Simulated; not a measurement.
# Timings for BGeSiF: HF and r²SCAN

BGeSiF (SMILES B#[Si][Ge][F]) has 4 atoms, and is taken here as neutral and with spin multiplicity 3, which need not be its ground state. A run at the r²SCAN-D4/def2-SVP level (78 basis functions) needed 15 s, on 1 thread of an Intel Xeon at 2.5 GHz (Skylake/Cascade Lake). Every run below took under a minute.

Neighbour distances: Ge–Si 2.39 Å, Ge–F 1.87 Å, B–Si 1.81 Å. Single points, run with an electronic-structure code. Settings: unrestricted. Hardware for each run: 1 thread of an Intel Xeon at 2.5 GHz (Skylake/Cascade Lake).
- r²SCAN-D4 (def2-SVP, 78 functions; no search from other starts): 15 s; energy −2490.48889 hartree
- HF (STO-3G, 37 functions): 22 s; energy −2459.50030 hartree

No cost ratio is given, since the runs differ in settings. ⟨S²⟩ of the unrestricted determinant reaches 2.72, against 2.00 for a pure spin state. A busy host probably lengthened the runs of r²SCAN-D4/def2-SVP and HF/STO-3G.

The r²SCAN-D4/def2-SVP run was launched with `dft run input.yaml --threads 1 --pin off --max-ram 2610MiB --events-out events.jsonl --progress --plain --runs-dir runs`.

Times are wall-clock times, each measured once on a host shared with other jobs, which makes it rough. The program was a development build of December 2026, and later builds may differ in speed. Unless noted, its times include a search for a lower state from other starts. Results belong to these settings; their convergence is not shown here.
